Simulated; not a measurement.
# What PBEsol and r²SCAN cost for LaSe2

The system is a crystal of composition LaSe2. A relaxation of cell and atoms at the r²SCAN+rVV10 level (6 atoms, 6×6×4 k mesh) needed 3.3 min, on 2 threads of an Intel Xeon Platinum 8488C (Sapphire Rapids). Every run below took under ten minutes.

Starting cell: 6 atoms, space group C2/m, edges of 4.889, 4.889 and 9.354 Å, angles of 113.5°, 113.5° and 61.3°, 28.99 Å³ per atom. Relaxation of cell and atoms, computed with an electronic-structure code. Settings: plane waves to 500 eV with PAW; a 6×6×4 k mesh; no spin polarisation. r²SCAN+rVV10 took 3.3 min on 2 threads of an Intel Xeon Platinum 8488C (Sapphire Rapids). Result: relaxed volume 29.79 Å³/atom, gap 0.01 eV.

Starting cell: 6 atoms, space group C2/m, edges of 3.298, 3.298 and 16.897 Å, angles of 96.3°, 96.3° and 60°, 26.31 Å³ per atom. Relaxation of cell and atoms, run with an electronic-structure code. Further output: fields on a grid. Settings: plane waves to 420 eV with PAW; an 8×8×2 k mesh; no spin polarisation. PBEsol took 5.5 min on 2 threads of an Intel Xeon Platinum 8488C (Sapphire Rapids). Result: relaxed volume 28.99 Å³/atom, no gap.

The r²SCAN+rVV10 run was launched with `dft run input.yaml --threads 2 --pin off --max-ram 2211MiB --backend cpu --events-out ev --progress --plain --runs-dir out`.

Times are wall-clock times, each measured once on a shared host, where other jobs can slow it. The program was a development build of December 2026, and later builds may differ in speed. Gaps are read on the k mesh, which can miss the band edges. Results belong to these settings; their convergence is not shown here.
